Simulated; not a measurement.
# What HF and r²SCAN cost for C3HBeZn

C3HBeZn has 6 atoms, and is taken here as neutral and with spin multiplicity 2. A run at the r²SCAN-D4/def2-SVP level (87 basis functions) needed 3.3 s, on 2 threads of an Intel Xeon Platinum 8375C (Ice Lake).

Neighbour distances include: Zn–C 2.23 Å, Be–Zn 2.32 Å, C–C 1.29 Å, Be–C 1.66 Å. Single points, computed with an electronic-structure code. Settings: unrestricted. Each run used 2 threads of an Intel Xeon Platinum 8375C (Ice Lake).

| Method | Basis | Energy (hartree) | Wall time | Notes |
| --- | --- | --- | --- | --- |
| r²SCAN-D4 | def2-SVP (87 functions) | −1908.38154 | 3.3 s | no search from other starts |
| HF | STO-3G (39 functions) | −1884.48690 | 19 s |  |

No cost ratio is given, since the runs differ in settings. ⟨S²⟩ of the unrestricted determinant reaches 4.13, against 0.75 for a pure spin state.

The r²SCAN-D4/def2-SVP run was launched with `dft run input.yaml --threads 2 --pin off --max-ram 4350MiB --events-out events.jsonl --progress --plain --runs-dir runs`.

Each time is the wall time of a single run on a host shared with other jobs, which makes it rough. The times of the program are those of a development build of December 2026. Unless noted, its times include a search for a lower state from other starts. The results hold for the settings shown, and need not be converged.
